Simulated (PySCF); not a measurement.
C4H8OSe at 3 levels of theory: results, times and hardware

C4H8OSe (SMILES C=C(OC)[Se]C) has 14 atoms, and is taken here as neutral and with spin multiplicity 1. An NMR calculation at the PBE0/def2-SVP level (142 basis functions) took 13 s in PySCF, on 1 thread of an Arm Neoverse V2. Every run below took under a minute.

Neighbour distances: C–Se 1.92 to 1.95 Å, C–O 1.35 to 1.41 Å, C–C 1.33 Å, C–H 1.07 to 1.09 Å. NMR calculations, run with PySCF 2.14.0 (with in-house routines). Settings: density fitting. Hardware for each run: 1 thread of an Arm Neoverse V2.

Method   Basis                      Mean C shielding (ppm)  Mean H shielding (ppm)  HOMO–LUMO gap (eV)  Wall time  Notes
HSE06    pcseg-1 (137 functions)    114.4                   28.56                   5.55                24 s
PBE0     def2-SVP (142 functions)   119.1                   28.68                   6.46                13 s       continuum solvent, benzene
ωB97X-D  def2-TZVP (251 functions)  107.5                   28.66                   9.89                49 s       continuum solvent, water; also field gradients

No ratio to HSE06/pcseg-1 is drawn for PBE0/def2-SVP or ωB97X-D/def2-TZVP, since the runs differ in settings.

Each time is the wall time of a single run on a host shared with other jobs, which makes it rough. The results hold for the settings shown, and need not be converged.
